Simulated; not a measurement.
# Timings for AsHSe: PBE, CCSD(T) and more

AsHSe has 3 atoms, and is taken here as neutral and with spin multiplicity 3, which need not be its ground state. A run at the CCSD(T)/def2-QZVPP level (208 basis functions) took 4.9 min, on 1 thread of an Intel Xeon Platinum 8375C (Ice Lake).

Neighbour distances: As–Se 2.34 Å, Se–H 1.47 Å. Single points, run with an electronic-structure code.

| Method | Basis | Energy (hartree) | Correlation energy (hartree) | Wall time | Hardware | Notes |
| --- | --- | --- | --- | --- | --- | --- |
| BLYP | def2-QZVPP (208 functions) | −4638.20589 | – | 4.7 s | 1 thread, Intel Xeon Platinum 8375C (Ice Lake) | unrestricted |
| PBE | def2-QZVPP (208 functions) | −4637.42054 | – | 4.9 s | 1 thread, Intel Xeon Platinum 8375C (Ice Lake) | unrestricted |
| B97M-V | def2-QZVPP (208 functions) | −4637.25056 | – | 17 s | 1 thread, Intel Xeon Platinum 8375C (Ice Lake) | unrestricted |
| r²SCAN | def2-QZVPP (208 functions) | −4638.09088 | – | 10 s | 1 thread, Intel Xeon Platinum 8375C (Ice Lake) | unrestricted |
| HF | def2-QZVPP (208 functions) | −4634.73123 | – | 16 s | 1 thread, Intel Xeon Platinum 8375C (Ice Lake) | unrestricted |
| B3LYP | def2-QZVPP (208 functions) | −4638.19128 | – | 9.0 s | 1 thread, Intel Xeon Platinum 8375C (Ice Lake) | unrestricted |
| PBE0 | def2-QZVPP (208 functions) | −4637.55574 | – | 9.5 s | 1 thread, Intel Xeon Platinum 8375C (Ice Lake) | unrestricted |
| ωB97M-V | def2-QZVPP (208 functions) | −4637.84447 | – | 26 s | 1 thread, Intel Xeon Platinum 8375C (Ice Lake) | unrestricted |
| B2PLYP | def2-QZVPP (208 functions) | −4637.28476 | – | 17 s | 1 thread, Intel Xeon Platinum 8375C (Ice Lake) | 28 frozen orbitals; unrestricted |
| CCSD(T) | def2-TZVPP (110 functions) | −4634.92730 | −0.29505 | 4.3 s | 1 × NVIDIA H100 + 2 threads, AMD EPYC 7R13 (Zen 3) | 28 frozen orbitals; restricted open-shell |
| CCSD(T) | def2-QZVPP (208 functions) | −4635.04051 | −0.31553 | 4.9 min | 1 thread, Intel Xeon Platinum 8375C (Ice Lake) | 28 frozen orbitals; restricted open-shell |

No ratio to PBE/def2-QZVPP is drawn for the higher levels, because of different hardware or settings or searches for a lower state.

The CCSD(T)/def2-QZVPP run was launched with `dft run in.yaml --threads 1 --pin off --events-out ev --progress --plain --max-ram 2393MiB`.

Times are wall-clock times, each measured once on a host shared with other jobs, which makes it rough. Other jobs may have used the GPU too. The times of the program are those of a development build of December 2026. Unless noted, its times include a search for a lower state from other starts. Results belong to these settings; their convergence is not shown here.
